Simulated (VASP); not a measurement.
# AgAt at 2 levels of theory: results, times and hardware

The system is a crystal of composition AgAt. A run at the r²SCAN level (2 atoms, 8×8×8 k mesh) took 1.7 min in VASP, with 1 MPI rank on an Intel Xeon Platinum 8488C (Sapphire Rapids). Every run below took under five minutes.

Cell: 2 atoms, space group F-43m, edges of 4.781 Å, angles of 60°, 38.64 Å³ per atom. Single point, run with VASP 6.6.1. Settings: plane waves to 550 eV with PAW (Ag, At); an 8×8×8 k mesh; no spin polarisation. r²SCAN took 1.7 min with 1 MPI rank on an Intel Xeon Platinum 8488C (Sapphire Rapids). Result: gap 0.88 eV, pressure −0.1 GPa.

The time of r²SCAN includes a first step with PBE, which took 26 s.

Another cell: 2 atoms, space group F-43m, edges of 4.873 Å, angles of 60°, 40.91 Å³ per atom. Single point, run with VASP 6.6.1. Settings: plane waves to 520 eV with PAW (Ag, At); a 6×6×6 k mesh; no spin polarisation. PBE took 20 s with 1 MPI rank on an Intel Xeon Platinum 8488C (Sapphire Rapids). Result: gap 0.53 eV, pressure −0.8 GPa.

Each step of the r²SCAN run was launched with `mpirun -np 1 vasp_std > vasp.out`.

Each time is the wall time of a single run on a shared host, where other jobs can slow it. Gaps are read on the k mesh, which can miss the band edges. Results belong to these settings; their convergence is not shown here.
